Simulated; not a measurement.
# What PBE and r²SCAN cost for Zn7H20Se7

Zn7H20Se7 has 34 atoms, and is taken here as neutral and with spin multiplicity 1. A geometry optimisation at the r²SCAN-D4/def2-SVP level (541 basis functions) took 4.2 min, on one NVIDIA H100 GPU and 4 threads of an AMD EPYC 7R13 (Zen 3).

Neighbour distances at the start: Zn–Se 2.42 to 2.51 Å, Se–H 1.45 to 1.53 Å, Zn–H 1.52 to 1.56 Å. Geometry optimisations, computed with an electronic-structure code. Settings: def2-SVP (541 functions); no search from other starts; density fitting. Each run used one NVIDIA H100 GPU and 4 threads of an AMD EPYC 7R13 (Zen 3).
- PBE-D4: 2.3 min; energy −29270.49855 hartree, HOMO–LUMO gap 3.35 eV, dipole 10.37 D
- r²SCAN-D4: 4.2 min; energy −29274.86235 hartree, HOMO–LUMO gap 3.67 eV, dipole 8.94 D

No cost ratio is given, because of possibly different numbers of steps.

The r²SCAN-D4 run was launched with `dft run in.yaml --threads 4 --pin off --events-out ev --progress --plain --max-ram 66560MiB --backend cuda --devices 0, --max-vram 37GiB`.

Each time is the wall time of a single run on a host shared with other jobs, which makes it rough. Other jobs may have used the GPU too. The program was a development build of December 2026, and later builds may differ in speed. The results hold for the settings shown, and need not be converged.
